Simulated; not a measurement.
# C3H12Si3: results and run times by method

C3H12Si3 (SMILES C=C[Si](C)([SiH3])[SiH3]) has 18 atoms, and is taken here as neutral and with spin multiplicity 1. A run at the CCSD(T)/def2-SVP level (156 basis functions) needed 81 s, on 2 threads of an AMD EPYC (Zen 3). Every run below took under five minutes.

Neighbour distances include: Si–Si 2.37 Å, Si–C 1.89 to 1.90 Å, C–C 1.34 Å, Si–H 1.49 to 1.50 Å. Single points, run with an electronic-structure code. Each run used 2 threads of an AMD EPYC (Zen 3).

| Method | Basis | Energy (hartree) | Correlation energy (hartree) | Wall time | Notes |
| --- | --- | --- | --- | --- | --- |
| MP2 | def2-TZVPP (387 functions) | −988.33076 | −0.88369 | 48 s | 18 frozen orbitals |
| CCSD(T) | def2-SVP (156 functions) | −987.85109 | −0.84075 | 81 s | 18 frozen orbitals |

No ratio is drawn from the two times, since the runs differ in settings.

Another geometry was used too. Neighbour distances include: Si–Si 2.34 Å, Si–C 1.90 to 1.92 Å, C–C 1.32 Å, Si–H 1.47 Å. Single point, computed with an electronic-structure code. Settings: def2-SVP (156 functions); no search from other starts. r²SCAN-D4 took 5.4 s on 2 threads of an AMD EPYC (Zen 3). Result: energy −989.47508 hartree, HOMO–LUMO gap 5.39 eV.

The CCSD(T)/def2-SVP run was launched with `dft run input.yaml --threads 2 --pin off --max-ram 5220MiB --events-out events.jsonl --progress --plain --runs-dir runs`.

Times are wall-clock times, each measured once on a shared host, where other jobs can slow it. The program was a development build of December 2026, and later builds may differ in speed. Unless noted, its times include a search for a lower state from other starts. Results belong to these settings; their convergence is not shown here.
